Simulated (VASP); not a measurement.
# What PBE and r²SCAN cost for NdRe

The system is a crystal of composition NdRe. A run at the r²SCAN level (2 atoms, 10×10×10 k mesh) took 7.0 min in VASP, with 1 MPI rank on an Intel Xeon. Every run below took under ten minutes.

Cell: 2 atoms, space group Pm-3m, edges of 3.446 Å, angles of 90°, 20.46 Å³ per atom. Single points with populations, computed with VASP 6.6.1. Settings: spin-polarised. Each one ran with 1 MPI rank on an Intel Xeon.
- PBE (plane waves to 600 eV with PAW (Nd, Re); 6×6×6 mesh): 60 s; no gap, pressure 0.4 GPa, net moment 2.04 μB
- r²SCAN (plane waves to 800 eV with PAW (Nd, Re); 10×10×10 mesh): 7.0 min; no gap, pressure 2.2 GPa, net moment 2.12 μB

No ratio is drawn from the two times, since the runs differ in settings. The time of r²SCAN includes a first step with PBE, which took 2.3 min.

Each step of the r²SCAN run was launched with `mpirun -np 1 vasp_std > vasp.out`.

Each time is the wall time of a single run on a shared host, where other jobs can slow it. Some runs may not have reached the lowest state. Results belong to these settings; their convergence is not shown here.
